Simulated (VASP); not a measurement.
# Timings for UO2: PBE and r²SCAN

The system is a periodic cell of composition UO2. A run at the r²SCAN level (6 atoms, 8×8×6 k mesh) took 14 min in VASP, with 4 MPI ranks on an Intel Xeon Platinum 8559C (Emerald Rapids).

Cell: 6 atoms, edges of 3.653, 3.577 and 5.902 Å, angles of 90°, 12.85 Å³ per atom. Single points with forces, stress and populations, run with VASP 6.6.1. Settings: plane waves to 800 eV with PAW (O, U); an 8×8×6 k mesh; spin-polarised.
- r²SCAN: 14 min with 4 MPI ranks on an Intel Xeon Platinum 8559C (Emerald Rapids); no gap, pressure −1.7 GPa, largest force 0.051 eV/Å, net moment 4.00 μB
- r²SCAN (also fields on a grid): 38 min on one NVIDIA H100 GPU and 1 MPI rank on an AMD EPYC 7R13 (Zen 3); no gap, pressure −1.7 GPa, largest force 0.051 eV/Å, net moment 4.00 μB

No cost ratio is given, since the runs differ in hardware and settings. The times of r²SCAN (CPU) and r²SCAN (GPU) include a first step with PBE, which took 4.4 min and 18 min. A busy host probably lengthened the run of r²SCAN (GPU).

Another cell: 6 atoms, space group P4/nmm, edges of 3.642, 3.642 and 5.813 Å, angles of 90°, 12.85 Å³ per atom. Single point with forces, stress and populations, computed with VASP 6.6.1. Settings: plane waves to 600 eV with PAW (O, U); a 6×6×4 k mesh; spin-polarised. PBE took 3.4 min with 1 MPI rank on an Intel Xeon Platinum 8488C (Sapphire Rapids). Result: no gap, pressure −3.9 GPa, largest force 0.010 eV/Å, net moment 3.73 μB.

Each step of the r²SCAN (CPU) run was launched with `mpirun -np 4 vasp_std > vasp.out`.

Each time is the wall time of a single run on a shared host, where other jobs can slow it. Other jobs may have used the GPU too. Some runs may not have reached the lowest state. The results hold for the settings shown, and need not be converged.
